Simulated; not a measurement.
# Ta5N6 at 3 levels of theory: results, times and hardware

The system is a supercell of composition Ta5N6. A run at the r²SCAN level (11 atoms, 4×4×3 k mesh) needed 1.8 s, on 4 threads of an Intel Xeon 6975P-C (Granite Rapids). Every run below took under ten seconds.

Cell: 11 atoms, edges of 5.178, 5.178 and 5.792 Å, angles of 90°, 90° and 120°, 12.23 Å³ per atom. Single points with forces, run with an electronic-structure code. Settings: no spin polarisation. Hardware for each run: 4 threads of an Intel Xeon 6975P-C (Granite Rapids).

| Method | Basis | k mesh | Gap (eV) | Largest force (eV/Å) | Wall time |
| --- | --- | --- | --- | --- | --- |
| LDA | PAW (an earlier set), 420 eV | 4×4×3 | none | 0.213 | 1.1 s |
| PBEsol | PAW (an earlier set), 420 eV | 7×7×6 | none | 0.153 | 3.6 s |
| r²SCAN | PAW (an earlier set), 500 eV | 4×4×3 | none | 0.103 | 1.8 s |

No ratio to LDA is drawn for r²SCAN, since the runs differ in settings.

The r²SCAN run was launched with `dft run input.yaml --threads 4 --pin off --max-ram 9420MiB --backend cpu --events-out ev --progress --plain --runs-dir out`.

Times are wall-clock times, each measured once on a shared host, where other jobs can slow it. The times of the program are those of a development build of December 2026. Results belong to these settings; their convergence is not shown here.
